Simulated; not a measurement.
# InAl3Bi4: results and run times by method

The system is a crystal of composition InAl3Bi4. A run at the r²SCAN level (8 atoms, 4×4×4 k mesh) finished in 16 s, on 2 threads of an Arm Neoverse V1. Every run below took under a minute.

Cell: 8 atoms, space group P-43m, edges of 6.466 Å, angles of 90°, 33.78 Å³ per atom. Single points with forces, stress and bands on a path, computed with an electronic-structure code. Settings: a 4×4×4 k mesh; no spin polarisation. Each run used 2 threads of an Arm Neoverse V1.
- PBE (plane waves to 420 eV with PAW): 8.5 s; no gap, pressure 1.3 GPa, largest force 0.050 eV/Å
- r²SCAN (plane waves to 500 eV with PAW): 16 s; no gap, pressure 0.0 GPa, largest force 0.006 eV/Å

No cost ratio is given, since the runs differ in settings.

The r²SCAN run was launched with `dft run input.yaml --threads 2 --pin off --max-ram 3686MiB --backend cpu --events-out ev --progress --plain --runs-dir out`.

Times are wall-clock times, each measured once on a host shared with other jobs, which makes it rough. The program was a development build of December 2026, and later builds may differ in speed. The results hold for the settings shown, and need not be converged.
